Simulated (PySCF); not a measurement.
# Timings for C5H8O2: KT2, PBE0 and more

C5H8O2 (SMILES COC1CC=CO1) has 15 atoms, and is taken here as neutral and with spin multiplicity 1. An NMR calculation at the PBE0/pcSseg-1 level (159 basis functions) took 14 s in PySCF, on 1 thread of an Arm Neoverse V2. Every run below took under a minute.

Neighbour distances: C–O 1.37 to 1.43 Å, C–C 1.32 to 1.54 Å, C–H 1.07 to 1.10 Å. NMR calculations, computed with PySCF 2.14.0 (with in-house routines). Settings: density fitting. Each run used 1 thread of an Arm Neoverse V2.
- KT2 (STO-3G, 43 functions; continuum solvent, water): 3.4 s; mean C shielding 158.2 ppm, mean H shielding 29.88 ppm, HOMO–LUMO gap 5.59 eV
- PBE0 (pcSseg-1, 159 functions; also field gradients): 14 s; mean C shielding 93.9 ppm, mean H shielding 27.55 ppm, HOMO–LUMO gap 7.25 eV
- mPW1PW91 (pcSseg-1, 159 functions): 12 s; mean C shielding 92.9 ppm, mean H shielding 27.60 ppm, HOMO–LUMO gap 7.27 eV

No ratio to KT2/STO-3G is drawn for PBE0/pcSseg-1 or mPW1PW91/pcSseg-1, since the runs differ in settings.

Each time is the wall time of a single run on a host shared with other jobs, which makes it rough. Results belong to these settings; their convergence is not shown here.
